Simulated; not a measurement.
# C7H13AlO2: results and run times by method

C7H13AlO2 has 23 atoms, and is taken here as neutral and with spin multiplicity 3, which need not be its ground state. A run at the PBE0-D4/def2-TZVP level (394 basis functions) took 12 s, on one NVIDIA H100 GPU and 2 threads of an AMD EPYC 7R13 (Zen 3). Every run below took under a minute.

Neighbour distances include: Al–O 1.88 Å, Al–C 1.97 Å, C–O 1.29 Å, C–C 1.41 to 1.51 Å. Single points, run with an electronic-structure code. Settings: def2-TZVP (394 functions); unrestricted; no search from other starts. Each one ran with one NVIDIA H100 GPU and 2 threads of an AMD EPYC 7R13 (Zen 3).
- PBE-D4 (started from an earlier run): 11 s; energy −666.98719 hartree
- r²SCAN-D4 (started from an earlier run): 17 s; energy −667.38242 hartree
- PBE0-D4: 12 s; energy −667.03741 hartree

No ratio to PBE-D4 is drawn for r²SCAN-D4 or PBE0-D4, because of different settings or a start from an earlier run. A busy host probably lengthened the runs of PBE-D4, r²SCAN-D4 and PBE0-D4.

The PBE0-D4 run was launched with `dft run in.yaml --threads 2 --pin off --events-out ev --progress --plain --max-ram 32768MiB --backend cuda --devices 0, --max-vram 18GiB`.

Times are wall-clock times, each measured once on a host shared with other jobs, which makes it rough. Other jobs may have used the GPU too. The times of the program are those of a development build of December 2026. The results hold for the settings shown, and need not be converged.
